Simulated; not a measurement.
# Timings for CH7ClN2OSi: r²SCAN and PBE0

CH7ClN2OSi (SMILES NC[Si](N)(O)Cl) has 13 atoms, and is taken here as neutral and with spin multiplicity 1. A geometry optimisation at the PBE0-D4/def2-SVP level (127 basis functions) took 62 s, on 2 threads of an Arm Neoverse V2.

Neighbour distances at the start include: Si–Cl 2.07 Å, Si–O 1.62 Å, Si–N 1.70 Å, Si–C 1.88 Å. Geometry optimisations, run with an electronic-structure code.

| Method | Basis | Energy (hartree) | Dipole (D) | Wall time | Hardware | Notes |
| --- | --- | --- | --- | --- | --- | --- |
| r²SCAN-D4 | STO-3G (45 functions) | −965.36016 | 1.90 | 90 s | 1 thread, Arm Neoverse V1 | no search from other starts |
| PBE0-D4 | def2-SVP (127 functions) | −975.95250 | 2.49 | 62 s | 2 threads, Arm Neoverse V2 |  |

No ratio is drawn from the two times, since the runs differ in hardware and settings.

The PBE0-D4/def2-SVP run was launched with `dft run input.yaml --threads 2 --pin off --max-ram 3072MiB --backend cpu --events-out ev --progress --plain --runs-dir out`.

Times are wall-clock times, each measured once on a host shared with other jobs, which makes it rough. The program was a development build of December 2026, and later builds may differ in speed. Unless noted, its times include a search for a lower state from other starts. The results hold for the settings shown, and need not be converged.
